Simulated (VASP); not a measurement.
# The cost of calculations on YHg

The system is a crystal of composition YHg. A run at the HSE06 level (2 atoms, 4×4×4 k mesh) needed 9.2 min in VASP, with 1 MPI rank on an AMD EPYC (Zen 5). Every run below took under ten minutes.

Cell: 2 atoms, space group Fm-3m, edges of 4.408 Å, angles of 60°, 30.28 Å³ per atom. Single points, run with VASP 6.6.1. Settings: no spin polarisation.

| Method | Basis | k mesh | Gap (eV) | Pressure (GPa) | Wall time | Hardware | Notes |
| --- | --- | --- | --- | --- | --- | --- | --- |
| PBE | PAW (Hg, Y_sv), 520 eV | 7×7×7 | none | −1.9 | 18 s | 1 MPI rank, Intel Xeon Platinum 8488C (Sapphire Rapids) |  |
| HSE06 | PAW (Hg, Y_sv), 400 eV | 4×4×4 | none | −2.0 | 9.2 min | 1 MPI rank, AMD EPYC (Zen 5) | also fields on a grid |
| PBE0 | PAW (Hg, Y_sv), 400 eV | 4×4×4 | none | −2.5 | 9.1 min | 1 MPI rank, AMD EPYC (Zen 5) | also fields on a grid |

No ratio to PBE is drawn for HSE06 or PBE0, since the runs differ in hardware and settings. The times of HSE06 and PBE0 include a first step with PBE, which took 7.9 s and 8.2 s. A busy host probably lengthened the run of PBE.

Each step of the HSE06 run was launched with `mpirun -np 1 vasp_std > vasp.out`.

Each time is the wall time of a single run on a host shared with other jobs, which makes it rough. Results belong to these settings; their convergence is not shown here.
